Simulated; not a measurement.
# CH2OZn at 2 levels of theory: results, times and hardware

CH2OZn (SMILES [CH][O][ZnH]) has 5 atoms, and is taken here as neutral and with spin multiplicity 1. A run at the r²SCAN-D4/def2-SVP level (69 basis functions) finished in 1.7 s, on 1 thread of an Arm Neoverse V2. Every run below took under ten seconds.

Neighbour distances: Zn–O 2.09 Å, C–O 1.18 Å, Zn–H 1.67 Å, C–H 1.29 Å. Single points, run with an electronic-structure code. Each run used 1 thread of an Arm Neoverse V2.

| Method | Basis | Energy (hartree) | Wall time | Notes |
| --- | --- | --- | --- | --- |
| r²SCAN-D4 | def2-SVP (69 functions) | −1893.38334 | 1.7 s | no search from other starts |
| HF | STO-3G (30 functions) | −1869.47493 | 1.2 s |  |

No cost ratio is given, since the runs differ in settings.

The r²SCAN-D4/def2-SVP run was launched with `dft run input.yaml --threads 1 --pin off --max-ram 2610MiB --events-out events.jsonl --progress --plain --runs-dir runs`.

Each time is the wall time of a single run on a shared host, where other jobs can slow it. The program was a development build of December 2026, and later builds may differ in speed. Unless noted, its times include a search for a lower state from other starts. The results hold for the settings shown, and need not be converged.
